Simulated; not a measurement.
MoBr4: results and run times by method

MoBr4 has 5 atoms, and is taken here with a charge of +1 and with spin multiplicity 4, which need not be its ground state. A run at the PBE0-D4/def2-TZVP level (232 basis functions) took 55 s, on 4 threads of an Arm Neoverse V1. Every run below took under five minutes.

Neighbour distances: Mo–Br 2.39 Å. Single points, computed with an electronic-structure code. Settings: def2-TZVP (232 functions); unrestricted; no search from other starts; core potential. Hardware for each run: 4 threads of an Arm Neoverse V1.

Method     Energy (hartree)  Wall time  Notes
PBE-D4     −10363.17281      26 s       started from an earlier run
r²SCAN-D4  −10364.65236      63 s       started from an earlier run
PBE0-D4    −10363.45837      55 s

No ratio to PBE-D4 is drawn for r²SCAN-D4 or PBE0-D4, because of different settings or a start from an earlier run.

The PBE0-D4 run was launched with:
    dft run in.yaml --threads 4 --pin off --events-out ev --progress --plain --max-ram 4787MiB

Times are wall-clock times, each measured once on a host shared with other jobs, which makes it rough. The times of the program are those of a development build of December 2026. The results hold for the settings shown, and need not be converged.
